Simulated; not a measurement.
# Timings for Si14H20: PBE, PBE0 and more

Si14H20 has 34 atoms, and is taken here with a charge of +1 and with spin multiplicity 2. A run at the PBE0-D4/def2-TZVP level (638 basis functions) needed 25 s, on one NVIDIA H100 GPU and 2 threads of an AMD EPYC 7R13 (Zen 3). Every run below took under a minute.

Neighbour distances: Si–Si 2.35 to 2.36 Å, Si–H 1.51 Å. Single points, run with an electronic-structure code. Settings: def2-TZVP (638 functions); unrestricted; no search from other starts; density fitting. Each one ran with one NVIDIA H100 GPU and 2 threads of an AMD EPYC 7R13 (Zen 3).

| Method | Energy (hartree) | Wall time | Notes |
| --- | --- | --- | --- |
| LDA | −4048.60316 | 13 s | started from an earlier run |
| PBE-D4 | −4062.87369 | 21 s | started from an earlier run |
| PBE0-D4 | −4063.26177 | 25 s |  |

No ratio to PBE-D4 is drawn for PBE0-D4, since the runs differ in settings.

The PBE0-D4 run was launched with `dft run in.yaml --threads 2 --pin off --events-out ev --progress --plain --max-ram 32768MiB --backend cuda --devices 0, --max-vram 18GiB`.

Each time is the wall time of a single run on a host shared with other jobs, which makes it rough. Other jobs may have used the GPU too. The times of the program are those of a development build of December 2026. The results hold for the settings shown, and need not be converged.
